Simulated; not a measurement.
What PBE and r²SCAN cost for NaHf3NbBi3

The system is a crystal of composition NaHf3NbBi3. A run at the r²SCAN level (8 atoms, 6×6×6 k mesh) finished in 79 s, on 1 thread of an Arm Neoverse V1. Every run below took under five minutes.

Cell: 8 atoms, space group R-3m, edges of 6.199 Å, angles of 66.1°, 23.85 Å³ per atom. Single points with forces and stress, computed with an electronic-structure code. Settings: a 6×6×6 k mesh; no spin polarisation. Each one ran with 1 thread of an Arm Neoverse V1.

Method  Basis        Gap (eV)  Pressure (GPa)  Wall time
PBE     PAW, 420 eV  none      0.0             38 s
r²SCAN  PAW, 500 eV  none      −1.4            79 s

No cost ratio is given, since the runs differ in settings.

The r²SCAN run was launched with:
    dft run input.yaml --threads 1 --pin off --max-ram 2560MiB --backend cpu --events-out ev --progress --plain --runs-dir out

Times are wall-clock times, each measured once on a host shared with other jobs, which makes it rough. The times of the program are those of a development build of December 2026. Results belong to these settings; their convergence is not shown here.
